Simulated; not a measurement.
# Timings for V6: PBE, RPA@PBE and more

V6 has 6 atoms, and is taken here with a charge of −1 and with spin multiplicity 2. A run at the RPA@PBE/def2-TZVPD level (288 basis functions) finished in 47 s, on 4 threads of an Arm Neoverse V2, building on an earlier run. Every run below took under five minutes.

Neighbour distances: V–V 2.41 to 3.15 Å. Single points, run with an electronic-structure code. Settings: def2-TZVPD (288 functions); unrestricted; no search from other starts; started from an earlier run. Hardware for each run: 4 threads of an Arm Neoverse V2.

| Method | Energy (hartree) | Correlation energy (hartree) | Wall time | Notes |
| --- | --- | --- | --- | --- |
| LDA | −5651.19058 | – | 22 s |  |
| PBE-D4 | −5662.62351 | – | 72 s | also forces |
| r²SCAN-D4 | −5663.71425 | – | 3.3 min |  |
| PBE0-D4 | −5662.55625 | – | 4.1 min |  |
| MP2 | −5659.12577 | −1.99102 | 2.7 min | 30 frozen orbitals |
| RPA@PBE | −5660.34510 | −4.46910 | 47 s | 30 frozen orbitals |

No ratio to PBE-D4 is drawn for the higher levels, since the runs differ in settings. The highest filled level lies above zero in at least one run, where the extra charge is then held only by the finite basis. ⟨S²⟩ of the unrestricted determinant reaches 12.63, against 0.75 for a pure spin state.

The RPA@PBE run was launched with `dft run in.yaml --threads 4 --pin off --events-out ev --progress --plain --max-ram 4787MiB`.

Times are wall-clock times, each measured once on a host shared with other jobs, which makes it rough. The times of the program are those of a development build of December 2026. The results hold for the settings shown, and need not be converged.
